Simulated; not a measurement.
# C7H7Br at 3 levels of theory: results, times and hardware

C7H7Br (SMILES C=CC1=CCC(Br)=C1) has 15 atoms, and is taken here as neutral and with spin multiplicity 1. A run at the CCSD(T)/def2-SVP level (165 basis functions) finished in 4.2 min, on 2 threads of an Intel Xeon at 2.5 GHz (Skylake/Cascade Lake). Every run below took under five minutes.

Neighbour distances: C–Br 1.89 Å, C–C 1.34 to 1.50 Å, C–H 1.09 to 1.11 Å. Single points, computed with an electronic-structure code. Each one ran with 2 threads of an Intel Xeon at 2.5 GHz (Skylake/Cascade Lake).

| Method | Basis | Energy (hartree) | Correlation energy (hartree) | Wall time | Notes |
| --- | --- | --- | --- | --- | --- |
| MP2 | def2-TZVPP (363 functions) | −2843.00034 | −1.39255 | 87 s | 16 frozen orbitals |
| CCSD(T) | def2-SVP (165 functions) | −2842.25147 | −1.25349 | 4.2 min | 16 frozen orbitals |

No ratio is drawn from the two times, since the runs differ in settings.

Another geometry was used too. Neighbour distances: C–Br 1.88 Å, C–C 1.33 to 1.49 Å, C–H 1.07 to 1.09 Å. Single point, run with an electronic-structure code. Settings: def2-SVP (165 functions); no search from other starts. r²SCAN-D4 took 9.6 s on 2 threads of an Intel Xeon at 2.5 GHz (Skylake/Cascade Lake). Result: energy −2844.38164 hartree, HOMO–LUMO gap 3.49 eV.

The CCSD(T)/def2-SVP run was launched with `dft run input.yaml --threads 2 --pin off --max-ram 5220MiB --events-out events.jsonl --progress --plain --runs-dir runs`.

Each time is the wall time of a single run on a shared host, where other jobs can slow it. The program was a development build of December 2026, and later builds may differ in speed. Unless noted, its times include a search for a lower state from other starts. Results belong to these settings; their convergence is not shown here.
